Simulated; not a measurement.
# InH4O4: results and run times by method

InH4O4 has 9 atoms, and is taken here as neutral and with spin multiplicity 2. A run at the PBE0-D4/def2-TZVPD level (252 basis functions) needed 24 s, on 4 threads of an Arm Neoverse V1, building on an earlier run. Every run below took under a minute.

Neighbour distances: In–O 2.07 Å, O–H 0.96 Å. Single points, run with an electronic-structure code. Settings: def2-TZVPD (252 functions); unrestricted; no search from other starts; core potential; started from an earlier run. Each run used 4 threads of an Arm Neoverse V1.
- PBE-D4: 8.0 s; energy −493.26185 hartree
- r²SCAN-D4: 16 s; energy −493.48782 hartree
- PBE0-D4: 24 s; energy −493.22160 hartree

No ratio to PBE-D4 is drawn for r²SCAN-D4 or PBE0-D4, because of a start from an earlier run.

The PBE0-D4 run was launched with `dft run in.yaml --threads 4 --pin off --events-out ev --progress --plain --max-ram 3916MiB`.

Times are wall-clock times, each measured once on a host shared with other jobs, which makes it rough. The program was a development build of December 2026, and later builds may differ in speed. Results belong to these settings; their convergence is not shown here.
